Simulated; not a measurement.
# GePH5ClF at 2 levels of theory: results, times and hardware

GePH5ClF has 9 atoms, and is taken here as neutral and with spin multiplicity 1. A geometry optimisation at the PBE0-D4/def2-SVP level (107 basis functions) finished in 45 s, on 2 threads of an Arm Neoverse V1. Every run below took under a minute.

Neighbour distances at the start: Ge–Cl 2.14 Å, Ge–F 1.71 Å, Ge–H 1.53 Å, P–H 1.42 to 1.43 Å. No bond of normal length joins GeH2ClF and PH3, which come within 2.12 Å. Geometry optimisation, computed with an electronic-structure code. Settings: def2-SVP (107 functions). PBE0-D4 took 45 s on 2 threads of an Arm Neoverse V1. Result: energy −2980.22599 hartree, dipole 3.07 D.

Neighbour distances at the start: Ge–Cl 2.16 Å, Ge–F 1.72 Å, Ge–H 1.54 to 1.55 Å, P–H 1.43 to 1.45 Å. No bond of normal length joins GeH2ClF and PH3, which come within 2.12 Å. Geometry optimisation, run with an electronic-structure code. Settings: def2-SVP (107 functions). PBE-D4 took 24 s on 2 threads of an Arm Neoverse V1. Result: energy −2980.09750 hartree, dipole 2.86 D.

The PBE0-D4 run was launched with `dft run input.yaml --threads 2 --pin off --max-ram 3072MiB --backend cpu --events-out ev --progress --plain --runs-dir out`.

Each time is the wall time of a single run on a host shared with other jobs, which makes it rough. The program was a development build of December 2026, and later builds may differ in speed. Unless noted, its times include a search for a lower state from other starts. The results hold for the settings shown, and need not be converged.
